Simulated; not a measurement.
# Timings for CH5GaOTe: HF and r²SCAN

CH5GaOTe has 9 atoms, and is taken here as neutral and with spin multiplicity 1. A run at the r²SCAN-D4/def2-SVP level (111 basis functions) needed 1.7 s, on 2 threads of an Arm Neoverse V2. Every run below took under ten seconds.

Neighbour distances: Ga–Te 2.40 Å, Ga–C 2.06 Å, O–H 0.96 to 0.97 Å, C–H 1.10 Å. No bond of normal length joins CH3GaTe and H2O, which come within 2.37 Å. Single points, run with an electronic-structure code. Each run used 2 threads of an Arm Neoverse V2.
- r²SCAN-D4 (def2-SVP, 111 functions; no search from other starts; core potential): 1.7 s; energy −2308.96275 hartree
- HF (STO-3G, 60 functions): 0.52 s; energy −8562.20023 hartree

No cost ratio is given, since the runs differ in settings.

The r²SCAN-D4/def2-SVP run was launched with `dft run input.yaml --threads 2 --pin off --max-ram 4350MiB --events-out events.jsonl --progress --plain --runs-dir runs`.

Times are wall-clock times, each measured once on a host shared with other jobs, which makes it rough. The times of the program are those of a development build of December 2026. Unless noted, its times include a search for a lower state from other starts. The results hold for the settings shown, and need not be converged.
